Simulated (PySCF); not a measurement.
# C5H5LaN at 3 levels of theory: results, times and hardware

C5H5LaN has 12 atoms, and is taken here with a charge of +3 and with spin multiplicity 1. A run at the B3LYP level (141 basis functions) needed 5.6 s in PySCF, on 4 threads of an Arm Neoverse V1, building on an earlier run.

Neighbour distances include: La–N 2.28 Å, La–C 2.83 to 3.45 Å, C–N 1.36 to 1.37 Å, C–C 1.38 to 1.41 Å. Single points with forces, run with PySCF 2.14.0. Settings: La lcecp-1-SVP with ECP46, N def2-SVP, C def2-SVP, H def2-SVP (142 functions); density fitting; started from an earlier run. Each run used 4 threads of an Intel Xeon at 2.7 GHz.
- r²SCAN: 15 s; energy −278.40460 hartree, HOMO–LUMO gap 2.20 eV
- HF: 3.8 s; energy −276.60908 hartree, HOMO–LUMO gap 8.20 eV

No cost ratio is given, because of a start from an earlier run.

Another geometry was used too. Neighbour distances include: La–N 2.29 Å, La–C 2.82 to 3.47 Å, C–N 1.36 to 1.37 Å, C–C 1.38 to 1.41 Å. Single point with forces, computed with PySCF 2.14.0. Settings: La def2-SVP with ECP46, N def2-SVP, C def2-SVP, H def2-SVP (141 functions); density fitting; started from an earlier run. B3LYP took 5.6 s on 4 threads of an Arm Neoverse V1. Result: energy −278.54531 hartree, HOMO–LUMO gap 2.90 eV.

The B3LYP run was launched with `OMP_NUM_THREADS=4 python run.py`.

Times are wall-clock times, each measured once on a shared host, where other jobs can slow it. The results hold for the settings shown, and need not be converged.
